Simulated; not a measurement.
# Timings for Be13La: PBE and r²SCAN

The system is a periodic cell of composition Be13La. A relaxation of cell and atoms at the r²SCAN level (28 atoms, 6×6×6 k mesh) finished in 26 s, on 8 threads of an Arm Neoverse V2.

Starting cell: 28 atoms, space group Fm-3c, edges of 7.359 Å, angles of 60°, 10.07 Å³ per atom. Relaxations of cell and atoms, computed with an electronic-structure code. Settings: a 6×6×6 k mesh; no spin polarisation.
- PBE (plane waves to 420 eV with PAW): 72 s on 4 threads of an Intel Xeon at 2.5 GHz (Skylake/Cascade Lake); relaxed volume 10.01 Å³/atom, no gap
- r²SCAN (plane waves to 500 eV with PAW; also fields on a grid): 26 s on 8 threads of an Arm Neoverse V2; relaxed volume 10.07 Å³/atom, no gap

No ratio is drawn from the two times, since the runs differ in hardware and settings.

The r²SCAN run was launched with `dft run input.yaml --threads 8 --pin off --max-ram 22528MiB --backend cpu --events-out ev --progress --plain --runs-dir out`.

Each time is the wall time of a single run on a host shared with other jobs, which makes it rough. The program was a development build of December 2026, and later builds may differ in speed. Results belong to these settings; their convergence is not shown here.
